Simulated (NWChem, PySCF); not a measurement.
# How long does CCSD(T) take for C2H4NO?

C2H4NO (SMILES N=CC[O]) has 8 atoms, and is taken here as neutral and with spin multiplicity 2. A run at the CCSD(T)/3-21G level (44 basis functions) finished in 13 s in PySCF, on 1 thread of an Arm Neoverse V2.

Neighbour distances include: C–O 1.30 Å, C–N 1.24 Å, C–C 1.55 Å, N–H 1.01 Å. Single points with forces, run with NWChem 7.3.0. Settings: unrestricted. Each run used 1 thread of an Intel Xeon 6975P-C (Granite Rapids).

| Method | Basis | Energy (hartree) | Dipole (D) | Notes |
| --- | --- | --- | --- | --- |
| HF | 3-21G (44 functions) | −206.12634 | 1.93 |  |
| B3LYP | 6-31G* (68 functions) | −208.48225 | 2.04 | Cartesian functions |
| PBE0 | pcseg-1 | −208.20783 | – |  |

No ratio to HF/3-21G is drawn for B3LYP/6-31G* or PBE0/pcseg-1, since the runs differ in settings.

The geometry is the same as above. Single point, computed with PySCF 2.14.0. Settings: 3-21G (44 functions); unrestricted. CCSD(T) (4 frozen orbitals) took 13 s on 1 thread of an Arm Neoverse V2. Result: energy −206.53738 hartree, correlation energy −0.41104 hartree.

The CCSD(T)/3-21G run was launched with `OMP_NUM_THREADS=1 python job.py`.

Each time is the wall time of a single run on a shared host, where other jobs can slow it. Results belong to these settings; their convergence is not shown here.
